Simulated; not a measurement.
# The cost of calculations on C4H9NO

C4H9NO has 15 atoms, and is taken here with a charge of +1 and with spin multiplicity 2. A run at the CCSD(T)/def2-TZVPP level (312 basis functions) took 40 s, on one NVIDIA H100 GPU and 2 threads of an AMD EPYC 7R13 (Zen 3).

Neighbour distances include: C–O 1.21 Å, C–N 1.36 Å, C–C 1.51 to 1.52 Å, N–H 1.00 to 1.01 Å. Single points, computed with an electronic-structure code. Settings: unrestricted. Each one ran with one NVIDIA H100 GPU and 2 threads of an AMD EPYC 7R13 (Zen 3).

| Method | Basis | Energy (hartree) | Correlation energy (hartree) | Wall time | Notes |
| --- | --- | --- | --- | --- | --- |
| PBE-D4 | def2-TZVPP (312 functions) | −287.26930 | – | 12 s |  |
| r²SCAN-D4 | def2-TZVPP (312 functions) | −287.45706 | – | 8.0 s |  |
| B3LYP-D4 | def2-TZVPP (312 functions) | −287.63394 | – | 9.0 s |  |
| PBE0-D4 | def2-TZVPP (312 functions) | −287.28539 | – | 11 s |  |
| ωB97M-V | def2-TZVPP (312 functions) | −287.48120 | – | 24 s |  |
| B2PLYP | def2-TZVPP (312 functions) | −287.36625 | – | 8.5 s | 6 frozen orbitals |
| MP2 | def2-QZVPP (612 functions) | −287.00377 | −1.12376 | 12 s | 6 frozen orbitals |
| CCSD(T) | def2-TZVPP (312 functions) | −287.02278 | −1.15590 | 40 s | 6 frozen orbitals |

No ratio to PBE-D4/def2-TZVPP is drawn for the higher levels, because of different settings or searches for a lower state.

The CCSD(T)/def2-TZVPP run was launched with `dft run in.yaml --threads 2 --pin off --events-out ev --progress --plain --max-ram 32768MiB --backend cuda --devices 0, --max-vram 18GiB`.

Times are wall-clock times, each measured once on a shared host, where other jobs can slow it. Other jobs may have used the GPU too. The times of the program are those of a development build of December 2026. Unless noted, its times include a search for a lower state from other starts. The results hold for the settings shown, and need not be converged.
